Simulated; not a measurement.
# What PBE and CCSDTQ cost for GeHBr

GeHBr has 3 atoms, and is taken here with a charge of +1 and with spin multiplicity 2. A run at the CCSDTQ/cc-pVDZ level (59 basis functions) finished in 91 s, on one NVIDIA H100 GPU and 2 threads of an AMD EPYC 7R13 (Zen 3). Every run below took under five minutes.

Neighbour distances: Ge–Br 2.34 Å, Ge–H 1.60 Å. Single points, run with an electronic-structure code. Settings: unrestricted.

| Method | Basis | Energy (hartree) | Correlation energy (hartree) | Wall time | Hardware | Notes |
| --- | --- | --- | --- | --- | --- | --- |
| PBE | cc-pVDZ (59 functions) | −4650.67642 | – | 4.2 s | 1 thread, AMD EPYC 7R13 (Zen 3) |  |
| r²SCAN | cc-pVDZ (59 functions) | −4651.34233 | – | 12 s | 1 thread, AMD EPYC 7R13 (Zen 3) | also forces |
| HF | cc-pVDZ (59 functions) | −4647.99817 | – | 3.6 s | 1 thread, AMD EPYC 7R13 (Zen 3) |  |
| B3LYP | cc-pVDZ (59 functions) | −4651.44847 | – | 2.5 s | 1 thread, AMD EPYC 7R13 (Zen 3) |  |
| r²SCANh | cc-pVDZ (59 functions) | −4651.33211 | – | 4.4 s | 1 thread, AMD EPYC 7R13 (Zen 3) |  |
| ωB97M-V | cc-pVDZ (59 functions) | −4651.10643 | – | 13 s | 1 thread, AMD EPYC 7R13 (Zen 3) | also forces |
| B2PLYP | cc-pVDZ (59 functions) | −4650.52212 | – | 5.5 s | 1 thread, AMD EPYC 7R13 (Zen 3) | 28 frozen orbitals |
| RPA@PBE | cc-pVDZ (59 functions) | −4648.29276 | −0.33475 | 5.5 s | 1 thread, AMD EPYC 7R13 (Zen 3) | 28 frozen orbitals |
| CCSD(T) | cc-pVDZ (59 functions) | −4648.20710 | −0.20893 | 39 s | 1 thread, AMD EPYC 7R13 (Zen 3) | 28 frozen orbitals; also forces |
| CCSD(T) | cc-pVTZ (100 functions) | −4648.42226 | −0.27219 | 1.7 min | 1 thread, AMD EPYC 7R13 (Zen 3) | 28 frozen orbitals; also forces |
| CCSDT(Q) | cc-pVDZ (59 functions) | −4648.20946 | −0.21129 | 69 s | 1 thread, AMD EPYC 7R13 (Zen 3) | 28 frozen orbitals |
| CCSDTQ | cc-pVDZ (59 functions) | −4648.20918 | −0.21100 | 91 s | 1 × NVIDIA H100 + 2 threads, AMD EPYC 7R13 (Zen 3) | 28 frozen orbitals |

No ratio to PBE/cc-pVDZ is drawn for the higher levels, because of different hardware or settings or searches for a lower state. CCSDTQ/cc-pVDZ lies 2.08 millihartree below CCSD(T)/cc-pVDZ. The T1 diagnostic reaches 0.048, so coupled cluster is less dependable here than usual.

The CCSDTQ/cc-pVDZ run was launched with `dft run in.yaml --threads 2 --pin off --events-out ev --progress --plain --max-ram 24576MiB --backend cuda --devices 0, --max-vram 18GiB`.

Each time is the wall time of a single run on a shared host, where other jobs can slow it. Other jobs may have used the GPU too. The program was a development build of December 2026, and later builds may differ in speed. Unless noted, its times include a search for a lower state from other starts. Results belong to these settings; their convergence is not shown here.
